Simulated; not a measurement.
What PBE and HSE06 cost for W18NSe35

The system is a supercell of composition W18NSe35. A run at the HSE06 level (54 atoms, 1×1×1 shifted k mesh) finished in 2.3 min, on one NVIDIA H100 GPU and 2 threads of an AMD EPYC 7R13 (Zen 3), building on an earlier run. Every run below took under five minutes.

Cell: 54 atoms, edges of 9.750, 9.750 and 12.826 Å, angles of 90°, 90° and 120°, 19.55 Å³ per atom. Single points with forces, computed with an electronic-structure code. Settings: a 1×1×1 shifted k mesh; spin-polarised; total moment held. Each one ran with one NVIDIA H100 GPU and 2 threads of an AMD EPYC 7R13 (Zen 3).

Method  Basis                         Gap (eV)  Largest force (eV/Å)  Net moment (μB)  Wall time  Notes
PBE     PAW (an earlier set), 550 eV  0.21      0.022                 1.00             9.4 s
r²SCAN  PAW (an earlier set), 500 eV  0.35      0.396                 1.00             9.8 s
HSE06   PAW (an earlier set), 420 eV  0.80      0.633                 1.00             2.3 min    started from an earlier run; also populations, field gradients and analysis of states

No ratio to PBE is drawn for r²SCAN or HSE06, since the runs differ in settings. At one k point in this cell, the results of HSE06 may be off.

Times are wall-clock times, each measured once on a host shared with other jobs, which makes it rough. Other jobs may have used the GPU too. The program was a development build of December 2026, and later builds may differ in speed. With spin, its times can include a search for a lower state. Gaps lie between the cell's highest filled and lowest empty level on the k mesh. The 1×1×1 mesh is coarse, and a denser one would cost more. The results hold for the settings shown, and need not be converged.
